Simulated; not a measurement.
# Timings for C2H10AlNO: r²SCAN and PBE0

C2H10AlNO (SMILES [CH3][Al-]([CH3])([NH3+])[OH]) has 15 atoms, and is taken here as neutral and with spin multiplicity 3, which need not be its ground state. A run at the PBE0/def2-SVPD level (187 basis functions) took 15 s, on 2 threads of an Arm Neoverse V2.

Neighbour distances include: Al–O 1.76 Å, Al–N 2.06 Å, Al–C 1.97 to 1.98 Å, O–H 0.96 Å. Single point, run with an electronic-structure code. Settings: def2-SVPD (187 functions); unrestricted. PBE0 took 15 s on 2 threads of an Arm Neoverse V2. Result: energy −453.96378 hartree.

Another geometry was used too. Neighbour distances include: Al–O 1.66 Å, Al–N 2.13 Å, Al–C 2.01 Å, O–H 0.94 Å. Single point, run with an electronic-structure code. Settings: def2-SVP (124 functions); unrestricted; no search from other starts. r²SCAN-D4 took 4.8 s on 2 threads of an Arm Neoverse V2. Result: energy −454.12952 hartree.

The PBE0/def2-SVPD run was launched with `dft run input.yaml --threads 2 --pin off --max-ram 5220MiB --events-out events.jsonl --progress --plain --runs-dir runs`.

Times are wall-clock times, each measured once on a host shared with other jobs, which makes it rough. The times of the program are those of a development build of December 2026. Unless noted, its times include a search for a lower state from other starts. The results hold for the settings shown, and need not be converged.
